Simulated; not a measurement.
# Timings for NaMg6YO8: PBE and r²SCAN

The system is a crystal of composition NaMg6YO8. A run at the r²SCAN level (16 atoms, 5×5×3 k mesh) finished in 18 s, on 1 thread of an AMD EPYC 9R14 (Zen 4). Every run below took under a minute.

Cell: 16 atoms, space group P4/mmm, edges of 4.410, 4.410 and 8.814 Å, angles of 90°, 10.71 Å³ per atom. Single points with forces, stress, populations and field gradients, run with an electronic-structure code. Settings: a 5×5×3 k mesh; no spin polarisation. Hardware for each run: 1 thread of an AMD EPYC 9R14 (Zen 4).

| Method | Basis | Gap (eV) | Pressure (GPa) | Largest force (eV/Å) | Wall time | Notes |
| --- | --- | --- | --- | --- | --- | --- |
| PBE | PAW, 420 eV | 3.72 | −0.4 | 0.044 | 7.9 s |  |
| r²SCAN | PAW, 500 eV | 4.55 | −4.8 | 0.086 | 18 s | also fields on a grid |

No ratio is drawn from the two times, since the runs differ in settings.

The r²SCAN run was launched with `dft run input.yaml --threads 1 --pin off --max-ram 2560MiB --backend cpu --events-out ev --progress --plain --runs-dir out`.

Each time is the wall time of a single run on a host shared with other jobs, which makes it rough. The program was a development build of December 2026, and later builds may differ in speed. Gaps are read on the k mesh, which can miss the band edges. The results hold for the settings shown, and need not be converged.
